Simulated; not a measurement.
# HfMoO4: results and run times by method

The system is a crystal of composition HfMoO4. A run at the r²SCAN level (6 atoms, 6×6×10 k mesh) needed 50 s, on 1 thread of an Intel Xeon 6975P-C (Granite Rapids).

Cell: 6 atoms, space group Cmmm, edges of 4.780, 4.780 and 3.223 Å, angles of 90°, 90° and 90.1°, 12.28 Å³ per atom. Single points with forces, stress and populations, computed with an electronic-structure code. Settings: a 6×6×10 k mesh; spin-polarised. Hardware for each run: 1 thread of an Intel Xeon 6975P-C (Granite Rapids).

| Method | Basis | Gap (eV) | Pressure (GPa) | Largest force (eV/Å) | Net moment (μB) | Wall time | Notes |
| --- | --- | --- | --- | --- | --- | --- | --- |
| PBE | PAW, 420 eV | none | 0.0 | 0.003 | 2.00 | 68 s | started from an earlier run; also bands on a path, DOS, Bader charges and fields on a grid |
| r²SCAN | PAW, 500 eV | none | −4.4 | 0.152 | 2.00 | 50 s |  |

No cost ratio is given, since the runs differ in settings.

The r²SCAN run was launched with `dft run input.yaml --threads 1 --pin off --max-ram 2560MiB --backend cpu --events-out ev --progress --plain --runs-dir out`.

Each time is the wall time of a single run on a shared host, where other jobs can slow it. The times of the program are those of a development build of December 2026. With spin, its times can include a search for a lower state. Some runs may not have reached the lowest state. Results belong to these settings; their convergence is not shown here.
